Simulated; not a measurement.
# How long does HSE06 take for Mg9Bi2Sb4?

The system is a crystal of composition Mg9Bi2Sb4. A run at the HSE06 level (15 atoms, 2×2×2 k mesh) needed 89 s, on 4 threads of an Intel Xeon Platinum 8488C (Sapphire Rapids). Every run below took under five minutes.

Cell: 15 atoms, space group C2/m, edges of 7.240, 7.944 and 7.936 Å, angles of 120°, 90° and 90°, 26.36 Å³ per atom. Single points with bands on a path, run with an electronic-structure code. Settings: no spin polarisation. Hardware for each run: 4 threads of an Intel Xeon Platinum 8488C (Sapphire Rapids).

| Method | Basis | k mesh | Gap (eV) | Pressure (GPa) | Largest force (eV/Å) | Wall time | Notes |
| --- | --- | --- | --- | --- | --- | --- | --- |
| PBEsol | PAW, 420 eV | 2×2×2 | 0.20 | 0.0 | 0.056 | 4.0 s | also forces and stress |
| r²SCAN | PAW, 500 eV | 6×6×6 | 0.52 | 0.5 | 0.199 | 72 s | also forces and stress |
| HSE06 | PAW, 420 eV | 2×2×2 | 0.61 | – | – | 89 s |  |

No ratio to PBEsol is drawn for r²SCAN or HSE06, since the runs differ in settings. The gap is 0.41 eV wider with HSE06 than with PBEsol.

The HSE06 run was launched with `dft run input.yaml --threads 4 --pin off --max-ram 10240MiB --backend cpu --events-out ev --progress --plain --runs-dir out`.

Times are wall-clock times, each measured once on a shared host, where other jobs can slow it. The times of the program are those of a development build of December 2026. Gaps are read on the k mesh, which can miss the band edges. Results belong to these settings; their convergence is not shown here.
